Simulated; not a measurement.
# Timings for C10H17BO2: PBE, PBE0 and more

C10H17BO2 has 30 atoms, and is taken here with a charge of −1 and with spin multiplicity 2. A run at the PBE0-D4/def2-SVP level (267 basis functions) needed 49 s, on 4 threads of an Intel Xeon at 2.5 GHz. Every run below took under five minutes.

Neighbour distances include: B–O 1.38 Å, C–C 1.54 to 1.56 Å, B–C 1.59 Å, O–H 0.97 Å. Single points, run with an electronic-structure code. Settings: def2-SVP (267 functions); unrestricted; no search from other starts. Each run used 4 threads of an Intel Xeon at 2.5 GHz.

| Method | Energy (hartree) | Wall time | Notes |
| --- | --- | --- | --- |
| PBE-D4 | −565.56887 | 19 s | started from an earlier run |
| B97M-V | −566.23177 | 73 s | started from an earlier run |
| PBE0-D4 | −565.63366 | 49 s |  |

No ratio to PBE-D4 is drawn for B97M-V or PBE0-D4, because of different settings or a start from an earlier run. The highest filled level lies above zero in at least one run, where the extra charge is then held only by the finite basis.

The PBE0-D4 run was launched with `dft run in.yaml --threads 4 --pin off --events-out ev --progress --plain --max-ram 6963MiB`.

Times are wall-clock times, each measured once on a host shared with other jobs, which makes it rough. The program was a development build of December 2026, and later builds may differ in speed. Results belong to these settings; their convergence is not shown here.
